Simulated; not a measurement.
What PBE and CCSD(T) cost for In3P2

In3P2 has 5 atoms, and is taken here with a charge of +1 and with spin multiplicity 1. A run at the CCSD(T)/def2-SVP level (114 basis functions) finished in 15 s, on 4 threads of an Arm Neoverse V2, building on an earlier run. Every run below took under a minute.

Neighbour distances: In–In 3.46 Å, In–P 2.70 to 2.97 Å, P–P 2.05 Å. Single points, run with an electronic-structure code. Each run used 4 threads of an Arm Neoverse V2.

Method           Basis                       Energy (hartree)  Correlation energy (hartree)  HOMO–LUMO gap (eV)  Wall time  Notes
PBE-D4           def2-TZVP (224 functions)   −1252.75934       –                             1.01                2.9 s      no search from other starts; core potential; started from an earlier run
r²SCAN-D4        def2-TZVP (224 functions)   −1253.19138       –                             1.18                7.0 s      no search from other starts; core potential; started from an earlier run
HF               STO-3G (99 functions)       −17722.29147      –                             7.45                1.8 s      no search from other starts
CAM-B3LYP-D4     def2-TZVP (224 functions)   −1252.96934       –                             4.46                7.0 s      no search from other starts; core potential; started from an earlier run
PBE0-D3(BJ)-ATM  def2-TZVPP (234 functions)  −1252.78790       –                             –                   8.0 s      core potential; also forces
B2PLYP           def2-TZVP (224 functions)   −1252.15640       –                             –                   10 s       22 frozen orbitals; no search from other starts; core potential; started from an earlier run
MP2              def2-TZVP (224 functions)   −1250.12903       −1.09930                      –                   6.5 s      22 frozen orbitals; no search from other starts; core potential; started from an earlier run
RPA@PBE          def2-TZVP (224 functions)   −1250.51339       −1.55858                      –                   9.5 s      22 frozen orbitals; no search from other starts; core potential; started from an earlier run
CCSD(T)          def2-SVP (114 functions)    −1249.28060       −0.49597                      –                   15 s       22 frozen orbitals; no search from other starts; core potential; started from an earlier run

No ratio to PBE-D4/def2-TZVP is drawn for the higher levels, because of different settings or a start from an earlier run.

The CCSD(T)/def2-SVP run was launched with:
    dft run in.yaml --threads 4 --pin off --events-out ev --progress --plain --max-ram 4787MiB

Times are wall-clock times, each measured once on a host shared with other jobs, which makes it rough. The times of the program are those of a development build of December 2026. Unless noted, its times include a search for a lower state from other starts. Results belong to these settings; their convergence is not shown here.
